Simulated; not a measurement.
# FeF2 at 3 levels of theory: results, times and hardware

FeF2 has 3 atoms, and is taken here with a charge of −1 and with spin multiplicity 2. A run at the PBE0-D4/def2-TZVPD level (128 basis functions) took 37 s, on 4 threads of an AMD EPYC 7R43 (Zen 3).

Neighbour distances: Fe–F 1.70 Å. Single points, run with an electronic-structure code. Settings: def2-TZVPD (128 functions); unrestricted. Each one ran with 4 threads of an AMD EPYC 7R43 (Zen 3).
- PBE-D4 (no search from other starts; started from an earlier run): 6.5 s; energy −1463.18032 hartree
- r²SCAN-D4 (no search from other starts; started from an earlier run): 14 s; energy −1463.49429 hartree
- PBE0-D4: 37 s; energy −1463.16567 hartree

No ratio to PBE-D4 is drawn for r²SCAN-D4 or PBE0-D4, because of different settings or a start from an earlier run. The highest filled level lies above zero in at least one run, where the extra charge is then held only by the finite basis. ⟨S²⟩ of the unrestricted determinant reaches 1.76, against 0.75 for a pure spin state.

The PBE0-D4 run was launched with `dft run in.yaml --threads 4 --pin off --events-out ev --progress --plain --max-ram 3916MiB`.

Times are wall-clock times, each measured once on a shared host, where other jobs can slow it. The program was a development build of December 2026, and later builds may differ in speed. Unless noted, its times include a search for a lower state from other starts. Results belong to these settings; their convergence is not shown here.
